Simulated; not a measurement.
# How long does CCSD(T) take for C3H9BrSi?

C3H9BrSi (SMILES CCC([SiH3])Br) has 14 atoms, and is taken here as neutral and with spin multiplicity 1. A run at the CCSD(T)/def2-SVP level (137 basis functions) needed 18 s, on 2 threads of an Intel Xeon 6975P-C (Granite Rapids).

Neighbour distances include: C–Br 2.00 Å, Si–C 1.91 Å, C–C 1.53 Å, Si–H 1.49 to 1.50 Å. Single points, computed with an electronic-structure code. Hardware for each run: 2 threads of an Intel Xeon 6975P-C (Granite Rapids).
- MP2 (def2-TZVPP, 309 functions; 17 frozen orbitals): 9.0 s; energy −2981.18159 hartree, correlation energy −0.93557 hartree
- CCSD(T) (def2-SVP, 137 functions; 17 frozen orbitals): 18 s; energy −2980.55418 hartree, correlation energy −0.85474 hartree

No cost ratio is given, since the runs differ in settings.

Another geometry was used too. Neighbour distances include: C–Br 1.98 Å, Si–C 1.91 Å, C–C 1.52 Å, Si–H 1.46 Å. Single point, computed with an electronic-structure code. Settings: def2-SVP (137 functions); no search from other starts. r²SCAN-D4 took 2.4 s on 2 threads of an Intel Xeon 6975P-C (Granite Rapids). Result: energy −2982.78015 hartree, HOMO–LUMO gap 5.68 eV.

The CCSD(T)/def2-SVP run was launched with `dft run input.yaml --threads 2 --pin off --max-ram 5220MiB --events-out events.jsonl --progress --plain --runs-dir runs`.

Times are wall-clock times, each measured once on a shared host, where other jobs can slow it. The times of the program are those of a development build of December 2026. Unless noted, its times include a search for a lower state from other starts. The results hold for the settings shown, and need not be converged.
